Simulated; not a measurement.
# BGeNHCl2: results and run times by method

BGeNHCl2 has 6 atoms, and is taken here as neutral and with spin multiplicity 2. A run at the r²SCAN-D4/def2-SVP level (101 basis functions) took 3.9 s, on 2 threads of an Intel Xeon Platinum 8259CL (Cascade Lake).

Neighbour distances include: Ge–Cl 2.17 to 2.58 Å, Ge–N 2.01 Å, B–Cl 1.77 Å, B–N 1.36 Å. Single points, computed with an electronic-structure code. Settings: unrestricted. Hardware for each run: 2 threads of an Intel Xeon Platinum 8259CL (Cascade Lake).
- r²SCAN-D4 (def2-SVP, 101 functions; no search from other starts): 3.9 s; energy −3076.95351 hartree
- HF (STO-3G, 47 functions): 1.0 s; energy −3039.68107 hartree

No ratio is drawn from the two times, since the runs differ in settings.

The r²SCAN-D4/def2-SVP run was launched with `dft run input.yaml --threads 2 --pin off --max-ram 4350MiB --events-out events.jsonl --progress --plain --runs-dir runs`.

Times are wall-clock times, each measured once on a shared host, where other jobs can slow it. The program was a development build of December 2026, and later builds may differ in speed. Unless noted, its times include a search for a lower state from other starts. Results belong to these settings; their convergence is not shown here.
